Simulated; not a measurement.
# Timings for CHB2Si: HF and r²SCAN

CHB2Si (SMILES B=[C]B=[Si]) has 5 atoms, and is taken here as neutral and with spin multiplicity 2. A run at the r²SCAN-D4/def2-SVP level (65 basis functions) took 2.9 s, on 1 thread of an Intel Xeon 6975P-C (Granite Rapids). Every run below took under ten seconds.

Neighbour distances: B–Si 1.88 Å, B–C 1.37 to 1.39 Å, B–H 1.15 Å. Single points, run with an electronic-structure code. Settings: unrestricted. Each one ran with 1 thread of an Intel Xeon 6975P-C (Granite Rapids).
- r²SCAN-D4 (def2-SVP, 65 functions; no search from other starts): 2.9 s; energy −377.47777 hartree
- HF (STO-3G, 25 functions): 0.42 s; energy −372.10684 hartree

No cost ratio is given, since the runs differ in settings. ⟨S²⟩ of the unrestricted determinant reaches 1.02, against 0.75 for a pure spin state.

The r²SCAN-D4/def2-SVP run was launched with `dft run input.yaml --threads 1 --pin off --max-ram 2610MiB --events-out events.jsonl --progress --plain --runs-dir runs`.

Each time is the wall time of a single run on a host shared with other jobs, which makes it rough. The times of the program are those of a development build of December 2026. Unless noted, its times include a search for a lower state from other starts. The results hold for the settings shown, and need not be converged.
